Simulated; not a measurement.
# VOF3 at 2 levels of theory: results, times and hardware

The system is a crystal of composition VOF3. A run at the r²SCAN+U level (20 atoms, 4×4×3 k mesh) needed 22 s, on 6 threads of an Intel Xeon Platinum 8488C (Sapphire Rapids). Every run below took under a minute.

Cell: 20 atoms, space group P2_1/c, edges of 5.569, 5.007 and 9.341 Å, angles of 90°, 91.3° and 90°, 13.02 Å³ per atom. Single points with forces and stress, run with an electronic-structure code. Settings: no spin polarisation.

| Method | Basis | k mesh | Gap (eV) | Pressure (GPa) | Largest force (eV/Å) | Wall time | Hardware | Notes |
| --- | --- | --- | --- | --- | --- | --- | --- | --- |
| PBE | PAW, 420 eV | 4×5×3 | 3.41 | 5.9 | 0.647 | 43 s | 1 thread, Arm Neoverse V2 | also populations and field gradients |
| r²SCAN+U | PAW (an earlier set), 500 eV | 4×4×3 | 3.89 | 1.2 | 0.826 | 22 s | 6 threads, Intel Xeon Platinum 8488C (Sapphire Rapids) | U = 1 eV on V |

No cost ratio is given, since the runs differ in hardware and settings. The forces show that the atoms are well away from equilibrium.

The r²SCAN+U run was launched with `dft run input.yaml --threads 6 --pin off --max-ram 14336MiB --backend cpu --events-out ev --progress --plain --runs-dir out`.

Each time is the wall time of a single run on a shared host, where other jobs can slow it. The times of the program are those of a development build of December 2026. Gaps are read on the k mesh, which can miss the band edges. The results hold for the settings shown, and need not be converged.
